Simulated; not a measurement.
# C2H10FNO2Si2: results and run times by method

C2H10FNO2Si2 has 18 atoms, and is taken here as neutral and with spin multiplicity 1. A geometry optimisation at the B3LYP-D4/STO-3G level (58 basis functions) finished in 6.2 min, on 1 thread of an Intel Xeon at 2.5 GHz (Skylake/Cascade Lake). Every run below took under ten minutes.

Neighbour distances at the start include: Si–F 1.59 Å, Si–O 1.68 Å, Si–N 1.82 Å, C–N 1.47 Å. Geometry optimisation, computed with an electronic-structure code. Settings: STO-3G (58 functions). B3LYP-D4 took 6.2 min on 1 thread of an Intel Xeon at 2.5 GHz (Skylake/Cascade Lake). Result: energy −954.44542 hartree, dipole 1.08 D.

Neighbour distances at the start include: Si–F 1.59 Å, Si–O 1.68 Å, Si–N 1.82 Å, C–N 1.47 Å. Geometry optimisation, computed with an electronic-structure code. Settings: 6-31G (100 functions). PBE took 2.0 min on 2 threads of an Arm Neoverse V2. Result: energy −965.48021 hartree, dipole 3.14 D.

The B3LYP-D4/STO-3G run was launched with `dft run input.yaml --threads 1 --pin off --max-ram 2048MiB --backend cpu --events-out ev --progress --plain --runs-dir out`.

Times are wall-clock times, each measured once on a shared host, where other jobs can slow it. The program was a development build of December 2026, and later builds may differ in speed. Unless noted, its times include a search for a lower state from other starts. Results belong to these settings; their convergence is not shown here.
